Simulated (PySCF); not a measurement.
# C8H10O: results and run times by method

C8H10O (SMILES C#CC1CCCCC1=O) has 19 atoms, and is taken here as neutral and with spin multiplicity 1. An NMR calculation at the PBE0/pcSseg-1 level (203 basis functions) took 90 s in PySCF, on 1 thread of an Intel Xeon at 2.5 GHz.

Neighbour distances: C–O 1.20 Å, C–C 1.21 to 1.54 Å, C–H 1.07 to 1.10 Å. NMR calculations, computed with PySCF 2.14.0 (with in-house routines). Settings: pcSseg-1 (203 functions); density fitting. Each run used 1 thread of an Intel Xeon at 2.5 GHz.

| Method | Mean C shielding (ppm) | Mean H shielding (ppm) | HOMO–LUMO gap (eV) | Wall time | Notes |
| --- | --- | --- | --- | --- | --- |
| PBE0 | 114.2 | 29.03 | 6.42 | 90 s | continuum solvent, dimethylsulfoxide |
| ωB97X-D | 114.9 | 29.25 | 10.14 | 2.4 min | continuum solvent, chloroform; also field gradients and fields on a grid |

No ratio is drawn from the two times, since the runs differ in settings.

Each time is the wall time of a single run on a host shared with other jobs, which makes it rough. The results hold for the settings shown, and need not be converged.
